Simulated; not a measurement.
# The cost of calculations on C2H7Si2

C2H7Si2 (SMILES C=C[SiH][SiH3]) has 11 atoms, and is taken here as neutral and with spin multiplicity 2. A run at the CCSD(T)/def2-TZVPP level (244 basis functions) needed 3.8 min, on 4 threads of an Intel Xeon 6975P-C (Granite Rapids).

Neighbour distances include: Si–Si 2.32 Å, Si–C 1.84 Å, C–C 1.34 Å, Si–H 1.49 Å. Single points, computed with an electronic-structure code. Settings: unrestricted. Each one ran with 4 threads of an Intel Xeon 6975P-C (Granite Rapids).

| Method | Basis | Energy (hartree) | Correlation energy (hartree) | Dipole (D) | Wall time | Notes |
| --- | --- | --- | --- | --- | --- | --- |
| LDA | def2-TZVPP (244 functions) | −656.27997 | – | – | 1.1 s |  |
| revPBE-D4 | def2-TZVPP (244 functions) | −659.26641 | – | – | 1.8 s |  |
| B97M-V | def2-TZVPP (244 functions) | −659.23667 | – | – | 6.5 s |  |
| r²SCAN-D4 | def2-TZVPP (244 functions) | −659.28046 | – | 0.72 | 3.9 s | also forces |
| HSE06-D4 | def2-TZVPP (244 functions) | −659.02404 | – | – | 3.6 s |  |
| LC-ωPBE | def2-TZVPP (244 functions) | −659.13885 | – | – | 2.7 s |  |
| PBE0-D4 | def2-TZVPP (244 functions) | −659.04296 | – | – | 3.3 s |  |
| PBE-QIDH | def2-TZVPP (244 functions) | −658.84613 | – | – | 4.2 s | 12 frozen orbitals |
| MP2 | def2-QZVPP (464 functions) | −658.27008 | −0.58166 | – | 22 s | 12 frozen orbitals |
| RPA@PBE | def2-TZVPP (244 functions) | −658.63386 | −1.02403 | – | 4.1 s | 12 frozen orbitals |
| CCSD(T) | def2-TZVPP (244 functions) | −658.30414 | −0.63693 | – | 3.8 min | 12 frozen orbitals |

No ratio to LDA/def2-TZVPP is drawn for the higher levels, because of different settings or searches for a lower state. ⟨S²⟩ of the unrestricted determinant reaches 0.91, against 0.75 for a pure spin state.

The CCSD(T)/def2-TZVPP run was launched with `dft run in.yaml --threads 4 --pin off --events-out ev --progress --plain --max-ram 10444MiB`.

Each time is the wall time of a single run on a host shared with other jobs, which makes it rough. The program was a development build of December 2026, and later builds may differ in speed. Unless noted, its times include a search for a lower state from other starts. The results hold for the settings shown, and need not be converged.
